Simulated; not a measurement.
# C4H7FO: results and run times by method

C4H7FO (SMILES CC(C=O)CF) has 13 atoms, and is taken here as neutral and with spin multiplicity 1. A run at the CCSD(T)/def2-SVP level (119 basis functions) finished in 29 s, on 2 threads of an Arm Neoverse V1. Every run below took under a minute.

Neighbour distances: C–F 1.38 Å, C–O 1.21 Å, C–C 1.51 to 1.53 Å, C–H 1.10 to 1.12 Å. Single points, computed with an electronic-structure code. Each run used 2 threads of an Arm Neoverse V1.

| Method | Basis | Energy (hartree) | Correlation energy (hartree) | Wall time | Notes |
| --- | --- | --- | --- | --- | --- |
| MP2 | def2-TZVPP (284 functions) | −331.12229 | −1.15068 | 11 s | 6 frozen orbitals |
| CCSD(T) | def2-SVP (119 functions) | −330.57898 | −0.99532 | 29 s | 6 frozen orbitals |

No ratio is drawn from the two times, since the runs differ in settings.

Another geometry was used too. Neighbour distances: C–F 1.37 Å, C–O 1.20 Å, C–C 1.51 to 1.53 Å, C–H 1.09 to 1.11 Å. Single point, run with an electronic-structure code. Settings: def2-SVP (119 functions); no search from other starts. r²SCAN-D4 took 2.8 s on 2 threads of an Arm Neoverse V1. Result: energy −331.26027 hartree, HOMO–LUMO gap 4.43 eV.

The CCSD(T)/def2-SVP run was launched with `dft run input.yaml --threads 2 --pin off --max-ram 5220MiB --events-out events.jsonl --progress --plain --runs-dir runs`.

Times are wall-clock times, each measured once on a host shared with other jobs, which makes it rough. The times of the program are those of a development build of December 2026. Unless noted, its times include a search for a lower state from other starts. Results belong to these settings; their convergence is not shown here.
